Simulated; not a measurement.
# How long does CCSD(T) take for C2H6OSSi?

C2H6OSSi (SMILES [SiH3]C1(S)CO1) has 11 atoms, and is taken here as neutral and with spin multiplicity 1. A run at the CCSD(T)/def2-SVP level (108 basis functions) finished in 22 s, on 2 threads of an AMD EPYC (Zen 3). Every run below took under a minute.

Neighbour distances include: C–S 1.82 Å, Si–C 1.90 Å, C–O 1.42 to 1.43 Å, C–C 1.48 Å. Single points, computed with an electronic-structure code. Each one ran with 2 threads of an AMD EPYC (Zen 3).
- MP2 (def2-TZVPP, 261 functions; 13 frozen orbitals): 17 s; energy −841.44461 hartree, correlation energy −0.87170 hartree
- CCSD(T) (def2-SVP, 108 functions; 13 frozen orbitals): 22 s; energy −840.92056 hartree, correlation energy −0.77021 hartree

No ratio is drawn from the two times, since the runs differ in settings.

Another geometry was used too. Neighbour distances include: C–S 1.83 Å, Si–C 1.90 Å, C–O 1.39 to 1.40 Å, C–C 1.46 Å. Single point, run with an electronic-structure code. Settings: def2-SVP (108 functions); no search from other starts. r²SCAN-D4 took 7.5 s on 2 threads of an AMD EPYC (Zen 3). Result: energy −842.19479 hartree, HOMO–LUMO gap 5.54 eV.

The CCSD(T)/def2-SVP run was launched with `dft run input.yaml --threads 2 --pin off --max-ram 5220MiB --events-out events.jsonl --progress --plain --runs-dir runs`.

Each time is the wall time of a single run on a shared host, where other jobs can slow it. The program was a development build of December 2026, and later builds may differ in speed. Unless noted, its times include a search for a lower state from other starts. The results hold for the settings shown, and need not be converged.
